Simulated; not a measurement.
CaGa63O96: results and run times by method

The system is a supercell of composition CaGa63O96 with a charge of −1 per cell. A run at the HSE06 level (160 atoms, 1×1×1 shifted k mesh) took 2.0 min, on one NVIDIA GB200 GPU and 8 threads of an Arm Neoverse V2. Every run below took under five minutes.

Cell: 160 atoms, edges of 12.277, 12.189 and 11.621 Å, angles of 90°, 103.7° and 90°, 10.56 Å³ per atom. Single point with forces, populations and analysis of states, run with an electronic-structure code. Settings: plane waves to 420 eV with PAW; a 1×1×1 shifted k mesh; no spin polarisation; symmetry off. HSE06 took 2.0 min on one NVIDIA GB200 GPU and 8 threads of an Arm Neoverse V2. Result: gap 4.85 eV, largest force 0.270 eV/Å.

Starting cell: 160 atoms, edges of 12.277, 12.189 and 11.621 Å, angles of 90°, 103.7° and 90°, 10.56 Å³ per atom. Its atoms' positions may differ from those above. Relaxation of the atoms, run with an electronic-structure code. Further output: populations. Settings: plane waves to 420 eV with PAW; a 1×1×1 shifted k mesh; no spin polarisation; symmetry off. PBEsol took 8.1 s on one NVIDIA GB200 GPU and 8 threads of an Arm Neoverse V2. Result: gap 3.01 eV.

The HSE06 run was launched with:
    dft run in.yaml --threads 8 --pin off --max-ram 118750MiB --runs-dir r --events-out ev --progress --plain --backend cuda --devices 0, --max-vram 170GiB

Each time is the wall time of a single run on a host shared with other jobs, which makes it rough. Other jobs may have used the GPU too. The times of the program are those of a development build of December 2026. Gaps lie between the cell's highest filled and lowest empty level on the k mesh. The results hold for the settings shown, and need not be converged.
